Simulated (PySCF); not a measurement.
C2H5PSe: results and run times by method

C2H5PSe (SMILES [Se]=[PH]1CC1) has 9 atoms, and is taken here as neutral and with spin multiplicity 1. An NMR calculation at the PBE0/pcSseg-1 level (124 basis functions) finished in 15 s in PySCF, on 1 thread of an Arm Neoverse V1. Every run below took under a minute.

Neighbour distances include: P–Se 2.08 Å, C–P 1.82 Å, C–C 1.53 Å, P–H 1.39 Å. NMR calculations, computed with PySCF 2.14.0 (with in-house routines). Settings: density fitting. Each run used 1 thread of an Arm Neoverse V1.

Method  Basis                        Mean C shielding (ppm)  Mean H shielding (ppm)  HOMO–LUMO gap (eV)  Wall time  Notes
KT3     aug-cc-pVDZ (154 functions)  180.3                   29.62                   3.72                18 s
PBE0    pcSseg-1 (124 functions)     173.2                   29.59                   5.85                15 s       also field gradients

No ratio is drawn from the two times, since the runs differ in settings.

Each time is the wall time of a single run on a host shared with other jobs, which makes it rough. Results belong to these settings; their convergence is not shown here.
